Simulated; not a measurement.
# How long does PBE0 take for TaN3H6ClF?

TaN3H6ClF has 12 atoms, and is taken here as neutral and with spin multiplicity 1. A geometry optimisation at the PBE0-D4/def2-SVP level (136 basis functions) finished in 50 s, on 4 threads of an Arm Neoverse V1. Every run below took under a minute.

Neighbour distances at the start: Ta–Cl 2.47 Å, Ta–F 1.93 Å, Ta–N 2.16 Å, N–H 1.06 Å. Geometry optimisation, run with an electronic-structure code. Settings: def2-SVP (136 functions); core potential. PBE0-D4 took 50 s on 4 threads of an Arm Neoverse V1. Result: energy −784.38014 hartree, dipole 1.14 D.

Neighbour distances at the start: Ta–Cl 2.47 Å, Ta–F 1.93 Å, Ta–N 2.16 Å, N–H 1.06 Å. Geometry optimisation, run with an electronic-structure code. Settings: def2-SVP (136 functions); core potential. PBE took 34 s on 4 threads of an Arm Neoverse V1. Result: energy −784.37762 hartree, dipole 1.03 D.

The PBE0-D4 run was launched with `dft run input.yaml --threads 4 --pin off --max-ram 5120MiB --backend cpu --events-out ev --progress --plain --runs-dir out`.

Each time is the wall time of a single run on a host shared with other jobs, which makes it rough. The times of the program are those of a development build of December 2026. Unless noted, its times include a search for a lower state from other starts. Results belong to these settings; their convergence is not shown here.
